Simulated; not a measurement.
# How long does CCSD(T) take for C2H8N2O?

C2H8N2O (SMILES NCOCN) has 13 atoms, and is taken here as neutral and with spin multiplicity 1. A run at the CCSD(T)/def2-TZVPP level (267 basis functions) needed 56 s, on 4 threads of an Intel Xeon 6975P-C (Granite Rapids). Every run below took under a minute.

Neighbour distances: C–O 1.42 Å, C–N 1.42 Å, N–H 1.01 Å, C–H 1.10 Å. Single points, computed with an electronic-structure code. Each one ran with 4 threads of an Intel Xeon 6975P-C (Granite Rapids).

| Method | Basis | Energy (hartree) | Correlation energy (hartree) | HOMO–LUMO gap (eV) | Dipole (D) | Wall time | Notes |
| --- | --- | --- | --- | --- | --- | --- | --- |
| PBE-D4 | def2-TZVPP (267 functions) | −265.53905 | – | 5.98 | 0.84 | 1.7 s | also forces |
| r²SCAN-D4 | def2-TZVPP (267 functions) | −265.70565 | – | 7.06 | 0.81 | 2.4 s | also forces |
| B3LYP-D4 | def2-TZVPP (267 functions) | −265.87225 | – | 7.69 | 0.73 | 2.6 s | also forces |
| PBE0-D4 | def2-TZVPP (267 functions) | −265.55607 | – | 8.30 | – | 1.8 s |  |
| ωB97X-V | def2-TZVPP (267 functions) | −265.77089 | – | 12.65 | – | 3.9 s |  |
| B2PLYP | def2-TZVPP (267 functions) | −265.64166 | – | – | – | 3.4 s | 5 frozen orbitals |
| MP2 | def2-QZVPP (525 functions) | −265.34893 | −1.08532 | – | – | 16 s | 5 frozen orbitals |
| CCSD(T) | def2-TZVPP (267 functions) | −265.34029 | −1.08948 | – | – | 56 s | 5 frozen orbitals |

With matching settings and hardware, r²SCAN-D4/def2-TZVPP took about 1.4 times as long as PBE-D4/def2-TZVPP, and B3LYP-D4/def2-TZVPP about 1.6 times. No ratio to PBE-D4/def2-TZVPP is drawn for the other higher levels, since the runs differ in settings.

The CCSD(T)/def2-TZVPP run was launched with `dft run in.yaml --threads 4 --pin off --events-out ev --progress --plain --max-ram 10444MiB`.

Times are wall-clock times, each measured once on a shared host, where other jobs can slow it. The times of the program are those of a development build of December 2026. Unless noted, its times include a search for a lower state from other starts. The results hold for the settings shown, and need not be converged.
